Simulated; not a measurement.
# What HF and r²SCAN cost for C2H2F2Ga

C2H2F2Ga (SMILES C=[C](F)[Ga+][F]) has 7 atoms, and is taken here with a charge of +1 and with spin multiplicity 1. A run at the r²SCAN-D4/def2-SVP level (98 basis functions) took 1.6 s, on 1 thread of an Intel Xeon Platinum 8488C (Sapphire Rapids). Every run below took under ten seconds.

Neighbour distances include: Ga–F 1.73 Å, Ga–C 2.23 Å, C–F 1.29 Å, C–C 1.29 Å. Single points, computed with an electronic-structure code. Each one ran with 1 thread of an Intel Xeon Platinum 8488C (Sapphire Rapids).

| Method | Basis | Energy (hartree) | HOMO–LUMO gap (eV) | Wall time | Notes |
| --- | --- | --- | --- | --- | --- |
| r²SCAN-D4 | def2-SVP (98 functions) | −2201.02802 | 3.35 | 1.6 s | no search from other starts |
| HF | STO-3G (40 functions) | −2172.64499 | – | 0.30 s |  |

No ratio is drawn from the two times, since the runs differ in settings.

The r²SCAN-D4/def2-SVP run was launched with `dft run input.yaml --threads 1 --pin off --max-ram 2610MiB --events-out events.jsonl --progress --plain --runs-dir runs`.

Each time is the wall time of a single run on a host shared with other jobs, which makes it rough. The program was a development build of December 2026, and later builds may differ in speed. Unless noted, its times include a search for a lower state from other starts. Results belong to these settings; their convergence is not shown here.
